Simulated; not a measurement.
Timings for C3H4AgClN2: LDA, CCSD(T) and more

C3H4AgClN2 has 11 atoms, and is taken here as neutral and with spin multiplicity 1. A run at the CCSD(T)/def2-SVP level (139 basis functions) needed 52 s, on 4 threads of an Arm Neoverse V2, building on an earlier run.

Neighbour distances include: Ag–Cl 2.28 Å, Ag–N 2.11 Å, N–N 1.35 Å, C–N 1.35 to 1.36 Å. Single points, computed with an electronic-structure code. Settings: no search from other starts; core potential; started from an earlier run. Hardware for each run: 4 threads of an Arm Neoverse V2.

Method     Basis                      Energy (hartree)  Correlation energy (hartree)  HOMO–LUMO gap (eV)  Wall time  Notes
LDA        def2-TZVP (256 functions)  −829.90102        –                             3.22                2.0 s
BLYP-D4    def2-TZVP (256 functions)  −833.48716        –                             3.23                3.5 s
B97M-V     def2-TZVP (256 functions)  −833.42812        –                             3.75                17 s
r²SCAN-D4  def2-TZVP (256 functions)  −833.47087        –                             3.63                7.5 s
PBE0-D4    def2-TZVP (256 functions)  −833.16085        –                             5.41                5.5 s
MP2        def2-TZVP (256 functions)  −832.13333        −1.55873                      –                   5.5 s      10 frozen orbitals
CCSD(T)    def2-SVP (139 functions)   −831.41084        −1.27537                      –                   52 s       10 frozen orbitals

No ratio to LDA/def2-TZVP is drawn for the higher levels, because of different settings or a start from an earlier run.

The CCSD(T)/def2-SVP run was launched with:
    dft run in.yaml --threads 4 --pin off --events-out ev --progress --plain --max-ram 4787MiB

Each time is the wall time of a single run on a host shared with other jobs, which makes it rough. The times of the program are those of a development build of December 2026. The results hold for the settings shown, and need not be converged.
